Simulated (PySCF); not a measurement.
C8H7F3S2Si at 2 levels of theory: results, times and hardware

C8H7F3S2Si (SMILES Cc1cc2c([SiH3])c(C(F)(F)F)sc2s1) has 21 atoms, and is taken here as neutral and with spin multiplicity 1. A run at the B3LYP/def2-SVP level (243 basis functions) finished in 39 s in PySCF, on 1 thread of an Arm Neoverse V1.

Neighbour distances include: C–S 1.72 to 1.76 Å, Si–C 1.89 Å, C–F 1.34 to 1.35 Å, C–C 1.35 to 1.49 Å. NMR calculation with field gradients and fields on a grid, computed with PySCF 2.14.0 (with in-house routines). Settings: 6-31G* (222 functions); density fitting. ωB97X-D took 2.4 min on 1 thread of an Arm Neoverse V1. Result: mean C shielding 77.4 ppm, mean H shielding 28.36 ppm, HOMO–LUMO gap 8.85 eV.

The geometry is the same as above. Single point, run with PySCF 2.14.0 (with in-house routines). Settings: def2-SVP (243 functions); density fitting. B3LYP took 39 s on 1 thread of an Arm Neoverse V1. Result: energy −1693.71338 hartree, HOMO–LUMO gap 5.08 eV, dipole 3.58 D.

Times are wall-clock times, each measured once on a host shared with other jobs, which makes it rough. Results belong to these settings; their convergence is not shown here.
